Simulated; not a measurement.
# The cost of calculations on Zn2AlH3

Zn2AlH3 (SMILES [AlH2][Zn][ZnH]) has 6 atoms, and is taken here as neutral and with spin multiplicity 1. A run at the CCSD(T)/def2-TZVPP level (212 basis functions) needed 2.2 min, on 2 threads of an Arm Neoverse V1. Every run below took under five minutes.

Neighbour distances: Zn–Zn 2.47 Å, Zn–Al 2.55 Å, Zn–H 1.58 Å, Al–H 1.60 Å. Single points, computed with an electronic-structure code. Each one ran with 2 threads of an Arm Neoverse V1.

| Method | Basis | Energy (hartree) | Correlation energy (hartree) | HOMO–LUMO gap (eV) | Dipole (D) | Wall time | Notes |
| --- | --- | --- | --- | --- | --- | --- | --- |
| LDA | def2-TZVPP (212 functions) | −3796.12175 | – | 1.67 | – | 2.0 s |  |
| BLYP-D4 | def2-TZVPP (212 functions) | −3803.17548 | – | 1.71 | – | 3.7 s |  |
| B97M-V | def2-TZVPP (212 functions) | −3802.22878 | – | 1.95 | – | 13 s |  |
| r²SCAN-D4 | def2-TZVPP (212 functions) | −3802.93090 | – | 2.10 | 0.07 | 8.0 s | also forces |
| BHLYP-D4 | def2-TZVPP (212 functions) | −3802.91385 | – | 4.71 | – | 7.0 s |  |
| HSE06-D4 | def2-TZVPP (212 functions) | −3802.36827 | – | 2.54 | – | 6.5 s |  |
| PBE0-D4 | def2-TZVPP (212 functions) | −3802.37827 | – | 3.28 | – | 6.0 s |  |
| B2PLYP | def2-TZVPP (212 functions) | −3802.30830 | – | – | – | 9.5 s | 23 frozen orbitals |
| MP2 | def2-QZVPP (360 functions) | −3800.49763 | −1.17036 | – | – | 30 s | 23 frozen orbitals |
| RPA@PBE | def2-TZVPP (212 functions) | −3800.61809 | −1.46947 | – | – | 6.5 s | 23 frozen orbitals |
| CCSD(T) | def2-TZVPP (212 functions) | −3800.29582 | −1.05686 | – | – | 2.2 min | 23 frozen orbitals |

At the same numerical settings on the same kind of machine, B2PLYP/def2-TZVPP took about 4.9 times as long as LDA/def2-TZVPP, RPA@PBE/def2-TZVPP about 3.3 times and CCSD(T)/def2-TZVPP about 69 times. No ratio to LDA/def2-TZVPP is drawn for r²SCAN-D4/def2-TZVPP or MP2/def2-QZVPP, since the runs differ in settings.

The CCSD(T)/def2-TZVPP run was launched with `dft run in.yaml --threads 2 --pin off --events-out ev --progress --plain --max-ram 4352MiB`.

Times are wall-clock times, each measured once on a host shared with other jobs, which makes it rough. The times of the program are those of a development build of December 2026. Unless noted, its times include a search for a lower state from other starts. Results belong to these settings; their convergence is not shown here.
